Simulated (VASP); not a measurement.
# OsAg at 2 levels of theory: results, times and hardware

The system is a crystal of composition OsAg. A run at the r²SCAN level (4 atoms, 6×6×6 k mesh) finished in 3.2 min in VASP, with 1 MPI rank on an Intel Xeon.

Starting cell: 8 atoms, space group Imma, edges of 5.593 Å, angles of 60°, 15.47 Å³ per atom. Relaxation of cell and atoms, run with VASP 6.6.1. Settings: plane waves to 600 eV with PAW (Ag, Os); a 5×5×5 k mesh; no spin polarisation. PBEsol took 20 min with 1 MPI rank on an Intel Xeon Platinum 8488C (Sapphire Rapids). Result: relaxed volume 14.97 Å³/atom, no gap.

Another cell: 4 atoms, space group P4/mmm, edges of 3.940 Å, angles of 90°, 15.29 Å³ per atom. Single point with forces, stress and fields on a grid, computed with VASP 6.6.1. Settings: plane waves to 660 eV with PAW (Ag, Os); a 6×6×6 k mesh; no spin polarisation. r²SCAN took 3.2 min with 1 MPI rank on an Intel Xeon. Result: no gap, pressure 0.5 GPa.

The time of r²SCAN includes a first step with PBE, which took 59 s.

Each step of the r²SCAN run was launched with `mpirun -np 1 vasp_std > vasp.out`.

Each time is the wall time of a single run on a shared host, where other jobs can slow it. The results hold for the settings shown, and need not be converged.
